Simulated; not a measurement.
# GaSnH5O2 at 2 levels of theory: results, times and hardware

GaSnH5O2 has 9 atoms, and is taken here as neutral and with spin multiplicity 1. A run at the r²SCAN-D4/def2-SVP level (111 basis functions) took 3.3 s, on 2 threads of an Arm Neoverse V1. Every run below took under ten seconds.

Neighbour distances: Sn–O 2.41 Å, Ga–O 1.98 to 2.22 Å, O–H 0.96 to 1.00 Å. No bond of normal length joins GaSnH3O2, H and H, which come within 1.63 Å. Single points, computed with an electronic-structure code. Each one ran with 2 threads of an Arm Neoverse V1.

| Method | Basis | Energy (hartree) | Wall time | Notes |
| --- | --- | --- | --- | --- |
| r²SCAN-D4 | def2-SVP (111 functions) | −2292.16128 | 3.3 s | no search from other starts; core potential |
| HF | STO-3G (60 functions) | −8014.40065 | 5.4 s |  |

No cost ratio is given, since the runs differ in settings.

The r²SCAN-D4/def2-SVP run was launched with `dft run input.yaml --threads 2 --pin off --max-ram 4350MiB --events-out events.jsonl --progress --plain --runs-dir runs`.

Times are wall-clock times, each measured once on a host shared with other jobs, which makes it rough. The program was a development build of December 2026, and later builds may differ in speed. Unless noted, its times include a search for a lower state from other starts. The results hold for the settings shown, and need not be converged.
